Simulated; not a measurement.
# SiHICl at 6 levels of theory: results, times and hardware

SiHICl has 4 atoms, and is taken here with a charge of +1 and with spin multiplicity 1. A run at the CCSD(T)/def2-TZVPP level (148 basis functions) took 12 s, on 2 threads of an Arm Neoverse V1. Every run below took under a minute.

Neighbour distances: Si–I 2.36 Å, Si–Cl 2.53 Å, Cl–H 1.29 Å. Single points, computed with an electronic-structure code. Settings: def2-TZVPP (148 functions); core potential. Each one ran with 2 threads of an Arm Neoverse V1.

| Method | Energy (hartree) | Correlation energy (hartree) | HOMO–LUMO gap (eV) | Wall time | Notes |
| --- | --- | --- | --- | --- | --- |
| PBE-D4 | −1047.41273 | – | – | 1.5 s |  |
| r²SCAN-D4 | −1047.80523 | – | – | 3.2 s |  |
| B3LYP-D4 | −1047.88694 | – | – | 2.3 s |  |
| PBE0-D4 | −1047.49250 | – | 4.68 | 2.2 s |  |
| ωB97M-V | −1047.69208 | – | – | 7.5 s |  |
| CCSD(T) | −1046.24296 | −0.80644 | – | 12 s | 14 frozen orbitals |

With matching settings and hardware, r²SCAN-D4 took about 2.2 times as long as PBE-D4, ωB97M-V about 5.2 times and CCSD(T) about 8.2 times.

The CCSD(T) run was launched with `dft run in.yaml --threads 2 --pin off --events-out ev --progress --plain --max-ram 4352MiB`.

Each time is the wall time of a single run on a shared host, where other jobs can slow it. The times of the program are those of a development build of December 2026. Unless noted, its times include a search for a lower state from other starts. The results hold for the settings shown, and need not be converged.
